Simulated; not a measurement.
# What PBE and CCSD(T) cost for Li2Si

Li2Si has 3 atoms, and is taken here as neutral and with spin multiplicity 1. A run at the CCSD(T)/def2-TZVPD level (77 basis functions) needed 0.45 s, on 4 threads of an AMD EPYC 9R45 (Zen 5), building on an earlier run.

Neighbour distances: Li–Si 2.51 Å. Single points, run with an electronic-structure code. Settings: no search from other starts; started from an earlier run. Each one ran with 4 threads of an AMD EPYC 9R45 (Zen 5).

| Method | Basis | Energy (hartree) | Correlation energy (hartree) | HOMO–LUMO gap (eV) | Dipole (D) | Wall time | Notes |
| --- | --- | --- | --- | --- | --- | --- | --- |
| PBE-D4 | def2-TZVP (65 functions) | −304.25333 | – | 0.25 | – | 0.15 s |  |
| r²SCAN-D4 | def2-TZVP (65 functions) | −304.39920 | – | 0.46 | 5.59 | 0.35 s | also forces |
| HF | def2-TZVP (65 functions) | −303.74546 | – | 5.72 | – | 0.10 s |  |
| HSE06-D4 | def2-TZVP (65 functions) | −304.27572 | – | 1.10 | – | 0.20 s |  |
| r²SCAN0-D4 | def2-TZVP (65 functions) | −304.39351 | – | 1.94 | – | 0.30 s |  |
| r²SCANh-D4 | def2-TZVP (65 functions) | −304.39682 | – | 1.06 | – | 0.30 s |  |
| B2PLYP | def2-TZVP (65 functions) | −304.30908 | – | – | – | 0.25 s | 5 frozen orbitals |
| MP2 | def2-TZVP (65 functions) | −303.91978 | −0.17431 | – | – | 0.15 s | 5 frozen orbitals |
| RPA@PBE | def2-TZVP (65 functions) | −304.09797 | −0.36854 | – | – | 0.25 s | 5 frozen orbitals |
| CCSD(T) | def2-TZVPD (77 functions) | −303.96302 | −0.21667 | – | – | 0.45 s | 5 frozen orbitals |

No ratio to PBE-D4/def2-TZVP is drawn for the higher levels, because of different settings or a start from an earlier run.

The CCSD(T)/def2-TZVPD run was launched with `dft run in.yaml --threads 4 --pin off --events-out ev --progress --plain --max-ram 3916MiB`.

Times are wall-clock times, each measured once on a host shared with other jobs, which makes it rough. The times of the program are those of a development build of December 2026. The results hold for the settings shown, and need not be converged.
